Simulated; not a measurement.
# What PBE and CCSD(T) cost for CHOSi

CHOSi has 4 atoms, and is taken here as neutral and with spin multiplicity 2. A run at the CCSD(T)/def2-QZVPP level (214 basis functions) took 6.3 min, on 4 threads of an Arm Neoverse V1. Every run below took under ten minutes.

Neighbour distances: Si–C 1.96 Å, C–O 1.19 Å, C–H 1.11 Å. Single points, run with an electronic-structure code.

| Method | Basis | Energy (hartree) | Correlation energy (hartree) | Dipole (D) | Wall time | Hardware | Notes |
| --- | --- | --- | --- | --- | --- | --- | --- |
| LDA | cc-pVDZ (51 functions) | −401.25113 | – | – | 4.7 s | 1 thread, Arm Neoverse V1 | unrestricted |
| PBE | cc-pVDZ (51 functions) | −403.03906 | – | – | 14 s | 1 thread, Arm Neoverse V1 | unrestricted |
| r²SCAN | cc-pVDZ (51 functions) | −403.22144 | – | 2.00 | 24 s | 1 thread, Arm Neoverse V1 | unrestricted; also forces |
| HF | cc-pVDZ (51 functions) | −402.15489 | – | – | 2.7 s | 1 thread, Arm Neoverse V1 | unrestricted |
| B3LYP | cc-pVDZ (51 functions) | −403.33042 | – | – | 2.9 s | 1 thread, Arm Neoverse V1 | unrestricted |
| PBE0 | cc-pVDZ (51 functions) | −403.06260 | – | 2.13 | 4.1 s | 1 thread, Arm Neoverse V1 | unrestricted; also forces |
| r²SCAN0 | cc-pVDZ (51 functions) | −403.19923 | – | – | 11 s | 1 thread, Arm Neoverse V1 | unrestricted |
| B2PLYP | cc-pVDZ (51 functions) | −403.08338 | – | – | 9.5 s | 1 thread, Arm Neoverse V1 | 7 frozen orbitals; unrestricted |
| MP2 | def2-SVP (51 functions) | −402.31753 | −0.35454 | – | 2.9 s | 1 thread, Arm Neoverse V1 | 7 frozen orbitals; unrestricted; also forces |
| RPA@PBE | cc-pVDZ (51 functions) | −402.72114 | −0.60024 | – | 14 s | 1 thread, Arm Neoverse V1 | 7 frozen orbitals; unrestricted |
| MRCISD+Q(9,9) | cc-pVDZ (51 functions) | −402.55815 | – | – | 41 s | 1 thread, Arm Neoverse V1 | frozen core; restricted open-shell |
| CCSD | cc-pVDZ (51 functions) | −402.54605 | −0.39116 | – | 16 s | 1 thread, Arm Neoverse V1 | 7 frozen orbitals; unrestricted |
| CCSD(T) | def2-TZVPP (118 functions) | −402.69705 | −0.49673 | – | 24 s | 1 × NVIDIA H100 + 2 threads, AMD EPYC 7R13 (Zen 3) | 7 frozen orbitals; unrestricted |
| CCSD(T) | def2-QZVPP (214 functions) | −402.74199 | −0.52797 | – | 6.3 min | 4 threads, Arm Neoverse V1 | 7 frozen orbitals; unrestricted |
| CCSDT(Q) | cc-pVDZ (51 functions) | −402.56195 | −0.40706 | – | 2.0 min | 1 thread, Arm Neoverse V1 | 7 frozen orbitals; unrestricted |

No ratio to PBE/cc-pVDZ is drawn for the higher levels, because of different hardware or settings or searches for a lower state.

The CCSD(T)/def2-QZVPP run was launched with `dft run in.yaml --threads 4 --pin off --events-out ev --progress --plain --max-ram 9574MiB`.

Times are wall-clock times, each measured once on a shared host, where other jobs can slow it. Other jobs may have used the GPU too. The times of the program are those of a development build of December 2026. Unless noted, its times include a search for a lower state from other starts. Results belong to these settings; their convergence is not shown here.
